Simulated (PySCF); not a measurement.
# Timings for C9H9O2P: WP04, PBE0 and more

C9H9O2P (SMILES CP(c1ccco1)c1ccco1) has 21 atoms, and is taken here as neutral and with spin multiplicity 1. An NMR calculation at the PBE0/pcSseg-1 level (256 basis functions) needed 60 s in PySCF, on 1 thread of an Arm Neoverse V1.

Neighbour distances: C–P 1.81 to 1.85 Å, C–O 1.34 to 1.36 Å, C–C 1.36 to 1.43 Å, C–H 1.09 to 1.10 Å. NMR calculations, computed with PySCF 2.14.0 (with in-house routines). Settings: pcSseg-1 (256 functions); density fitting. Each run used 1 thread of an Arm Neoverse V1.
- PBE0 (continuum solvent, tetrahydrofuran): 60 s; mean C shielding 60.1 ppm, mean H shielding 25.94 ppm, HOMO–LUMO gap 5.89 eV
- WP04 (continuum solvent, chloroform): 62 s; mean C shielding 46.6 ppm, mean H shielding 26.44 ppm, HOMO–LUMO gap 4.92 eV
- ωB97X-D (continuum solvent, chloroform): 84 s; mean C shielding 59.2 ppm, mean H shielding 26.09 ppm, HOMO–LUMO gap 9.40 eV

No ratio to PBE0 is drawn for WP04 or ωB97X-D, since the runs differ in settings.

Times are wall-clock times, each measured once on a shared host, where other jobs can slow it. Results belong to these settings; their convergence is not shown here.
